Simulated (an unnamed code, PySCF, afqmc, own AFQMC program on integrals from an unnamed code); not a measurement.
# SiH2O: results and run times by method

SiH2O has 4 atoms, and is taken here as neutral and with spin multiplicity 1. A run at the CCSD(T)/def2-QZVPP level (187 basis functions) needed 11 s in the unnamed code, on one NVIDIA H100 GPU and 1 thread of an AMD EPYC 7R13 (Zen 3).

Neighbour distances: Si–O 1.66 Å, Si–H 1.53 Å, O–H 0.96 Å. The geometry need not be a minimum. Single points, run with the unnamed code.

| Method | Basis | Energy (hartree) | Correlation energy (hartree) | Wall time | Hardware | Notes |
| --- | --- | --- | --- | --- | --- | --- |
| PBE | cc-pVDZ (42 functions) | −365.66546 | – | 1.1 s | 1 thread, Arm Neoverse V1 | unrestricted |
| B97M-V | cc-pVDZ (42 functions) | −365.79963 | – | 4.5 s | 1 thread, Arm Neoverse V1 | unrestricted |
| r²SCAN | cc-pVDZ (42 functions) | −365.82867 | – | 2.7 s | 1 thread, Arm Neoverse V1 | unrestricted |
| HF | cc-pVDZ (42 functions) | −364.94498 | – | 0.57 s | 1 thread, Arm Neoverse V1 | unrestricted |
| B3LYP | cc-pVDZ (42 functions) | −365.91930 | – | 1.4 s | 1 thread, Arm Neoverse V1 | unrestricted |
| PBE0 | cc-pVDZ (42 functions) | −365.69214 | – | 1.4 s | 1 thread, Arm Neoverse V1 | unrestricted |
| ωB97M-V | cc-pVDZ (42 functions) | −365.85607 | – | 4.9 s | 1 thread, Arm Neoverse V1 | unrestricted |
| B2PLYP | cc-pVDZ (42 functions) | −365.70760 | – | 1.8 s | 1 thread, Arm Neoverse V1 | 6 frozen orbitals; unrestricted |
| MP2 | cc-pVDZ (42 functions) | −365.21682 | −0.27184 | 0.54 s | 1 thread, Arm Neoverse V1 | 6 frozen orbitals; unrestricted |
| RPA@PBE | cc-pVDZ (42 functions) | −365.37903 | −0.45540 | 1.8 s | 1 thread, Arm Neoverse V1 | 6 frozen orbitals; unrestricted |
| SC-NEVPT2(2,2) | cc-pVDZ (42 functions) | −365.21955 | – | 0.45 s | 1 thread, AMD EPYC 7R13 (Zen 3) | frozen core |
| CCSD(T) | cc-pVDZ (42 functions) | −365.25055 | −0.30580 | 0.42 s | 1 thread, Arm Neoverse V1 | 6 frozen orbitals |
| CCSD(T) | def2-QZVPP (187 functions) | −365.41344 | −0.40635 | 11 s | 1 × NVIDIA H100 + 1 thread, AMD EPYC 7R13 (Zen 3) | 6 frozen orbitals |
| CCSDT(Q) | cc-pVDZ (42 functions) | −365.25205 | −0.30730 | 6.5 s | 1 thread, Arm Neoverse V1 | 6 frozen orbitals |
| CCSDTQ | cc-pVDZ (42 functions) | −365.25197 | −0.30721 | 14 s | 1 × NVIDIA H100 + 1 thread, AMD EPYC 7R13 (Zen 3) | 6 frozen orbitals |

No ratio to PBE/cc-pVDZ is drawn for the higher levels, because of different hardware or settings or searches for a lower state. CCSDTQ/cc-pVDZ lies 1.42 millihartree below CCSD(T)/cc-pVDZ.

Neighbour distances at the start: Si–O 1.65 Å, Si–H 1.55 Å, O–H 0.96 Å. Geometry optimisations, run with the unnamed code. Each one ran with 2 threads of an Intel Xeon at 2.5 GHz (Skylake/Cascade Lake).

| Method | Basis | Energy (hartree) | Correlation energy (hartree) | Dipole (D) | Wall time | Notes |
| --- | --- | --- | --- | --- | --- | --- |
| PBE-D4 | def2-TZVPP (101 functions) | −365.71961 | – | 1.51 | 14 s |  |
| r²SCAN-D4 | def2-TZVPP (101 functions) | −365.87874 | – | 1.65 | 18 s |  |
| B3LYP-D4 | def2-TZVPP (101 functions) | −365.97613 | – | 1.50 | 13 s |  |
| B2PLYP | def2-TZVPP (101 functions) | −365.78140 | – | – | 39 s | 6 frozen orbitals |
| MP2 | def2-TZVPP (101 functions) | −365.34192 | −0.34746 | – | 23 s | 6 frozen orbitals |
| CCSD(T) | cc-pV(T+d)Z | −365.37728 | −0.38154 | – | 2.0 min | 6 frozen orbitals |

No ratio to PBE-D4/def2-TZVPP is drawn for the higher levels, because of different settings or possibly different numbers of steps.

Neighbour distances: Si–O 1.66 Å, Si–H 1.53 Å, O–H 0.96 Å. The geometry need not be a minimum. Single points, run with afqmc (an in-house AFQMC program). Settings: cc-pVDZ (42 functions); unrestricted; 12 correlated electrons; integrals made beforehand.

| Method | Energy (hartree) | Hardware | Notes |
| --- | --- | --- | --- |
| AFQMC/HF | −365.25288 | 1 thread, AMD EPYC 9R14 (Zen 4) | phaseless, with the HF trial state; statistical error 3.32 millihartree |
| AFQMC/HF | −365.25430 | 1 × NVIDIA H100 + 2 threads, AMD EPYC 7R13 (Zen 3) | phaseless, with the HF trial state; statistical error 1.04 millihartree |

Neighbour distances: Si–O 1.66 Å, Si–H 1.53 Å, O–H 0.96 Å. Single points, computed with PySCF 2.14.0. Settings: def2-TZVPP (101 functions). Each run used 1 thread of an Arm Neoverse N1.

| Method | Energy (hartree) | Correlation energy (hartree) | HOMO–LUMO gap (eV) | Dipole (D) | Notes |
| --- | --- | --- | --- | --- | --- |
| PBE-D4 | −365.71944 | – | 2.45 | 1.27 |  |
| r²SCAN-D4 | −365.87919 | – | 2.79 | 1.27 |  |
| B3LYP-D4 | −365.97601 | – | 4.05 | 1.28 |  |
| B2PLYP | −365.78145 | – | – | – | 6 frozen orbitals |
| CCSD(T) | −365.37547 | −0.38119 | – | – | 6 frozen orbitals |

No ratio to PBE-D4 is drawn for the higher levels, since the runs differ in settings.

The CCSD(T)/def2-QZVPP run was launched with `dft run in.yaml --threads 1 --pin off --events-out ev --progress --plain --max-ram 24576MiB --backend cuda --devices 0, --max-vram 18GiB`.

Each time is the wall time of a single run on a shared host, where other jobs can slow it. Other jobs may have used the GPU too. The unnamed code was a development build of December 2026, and later builds may differ in speed. Unless noted, its times include a search for a lower state from other starts. The results hold for the settings shown, and need not be converged.
